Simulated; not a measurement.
# Timings for C6H6F2O4Zr: PBE, PBE0 and more

C6H6F2O4Zr has 19 atoms, and is taken here with a charge of +1 and with spin multiplicity 2. A run at the PBE0-D4/def2-TZVP level (448 basis functions) took 7.0 s, on one NVIDIA H100 GPU and 2 threads of an AMD EPYC 7R13 (Zen 3).

Neighbour distances include: Zr–F 1.92 Å, Zr–O 2.13 to 2.22 Å, C–O 1.27 to 1.28 Å, C–C 1.40 to 1.41 Å. Single points, run with an electronic-structure code. Settings: def2-TZVP (448 functions); unrestricted; no search from other starts; density fitting; core potential. Each one ran with one NVIDIA H100 GPU and 2 threads of an AMD EPYC 7R13 (Zen 3).

| Method | Energy (hartree) | Wall time | Notes |
| --- | --- | --- | --- |
| LDA | −774.57474 | 6.5 s | started from an earlier run |
| PBE-D4 | −779.44163 | 5.5 s | started from an earlier run |
| PBE0-D4 | −779.39000 | 7.0 s |  |

No ratio to PBE-D4 is drawn for PBE0-D4, since the runs differ in settings.

The PBE0-D4 run was launched with `dft run in.yaml --threads 2 --pin off --events-out ev --progress --plain --max-ram 32768MiB --backend cuda --devices 0, --max-vram 18GiB`.

Each time is the wall time of a single run on a shared host, where other jobs can slow it. Other jobs may have used the GPU too. The program was a development build of December 2026, and later builds may differ in speed. The results hold for the settings shown, and need not be converged.
